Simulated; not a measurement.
# Timings for C6H12O: LDA, CCSD(T) and more

C6H12O (SMILES CCCCC(C)=O) has 19 atoms, and is taken here as neutral and with spin multiplicity 1. A run at the CCSD(T)/def2-TZVPP level (385 basis functions) needed 15 s, on one NVIDIA H100 GPU and 2 threads of an AMD EPYC 7R13 (Zen 3). Every run below took under a minute.

Neighbour distances: C–O 1.21 Å, C–C 1.51 to 1.52 Å, C–H 1.09 to 1.10 Å. Single points, computed with an electronic-structure code. Each run used one NVIDIA H100 GPU and 2 threads of an AMD EPYC 7R13 (Zen 3).

| Method | Basis | Energy (hartree) | Correlation energy (hartree) | HOMO–LUMO gap (eV) | Dipole (D) | Wall time | Notes |
| --- | --- | --- | --- | --- | --- | --- | --- |
| LDA | def2-TZVPP (385 functions) | −308.44168 | – | 4.03 | – | 5.5 s |  |
| BLYP-D4 | def2-TZVPP (385 functions) | −311.09537 | – | 4.14 | – | 8.0 s |  |
| B97M-V | def2-TZVPP (385 functions) | −311.20195 | – | 4.95 | – | 7.0 s |  |
| r²SCAN-D4 | def2-TZVPP (385 functions) | −311.03241 | – | 4.66 | 2.70 | 4.8 s | also forces |
| HSE06-D4 | def2-TZVPP (385 functions) | −310.83417 | – | 6.07 | – | 4.4 s |  |
| PBE0-D4 | def2-TZVPP (385 functions) | −310.85340 | – | 6.86 | – | 6.0 s |  |
| ωB97X-V | def2-TZVPP (385 functions) | −311.12613 | – | 11.69 | – | 8.0 s |  |
| B2PLYP | def2-TZVPP (385 functions) | −310.93887 | – | – | – | 7.0 s | 7 frozen orbitals |
| MP2 | def2-QZVPP (759 functions) | −310.54544 | −1.34409 | – | – | 8.5 s | 7 frozen orbitals |
| RPA@PBE | def2-TZVPP (385 functions) | −311.19359 | −2.07709 | – | – | 7.5 s | 7 frozen orbitals |
| CCSD(T) | def2-TZVPP (385 functions) | −310.56308 | −1.37610 | – | – | 15 s | 7 frozen orbitals |

No ratio to LDA/def2-TZVPP is drawn for the higher levels, because of different settings or a GPU on a shared host.

The CCSD(T)/def2-TZVPP run was launched with `dft run in.yaml --threads 2 --pin off --events-out ev --progress --plain --max-ram 32768MiB --backend cuda --devices 0, --max-vram 18GiB`.

Each time is the wall time of a single run on a shared host, where other jobs can slow it. Other jobs may have used the GPU too. The times of the program are those of a development build of December 2026. Unless noted, its times include a search for a lower state from other starts. Results belong to these settings; their convergence is not shown here.
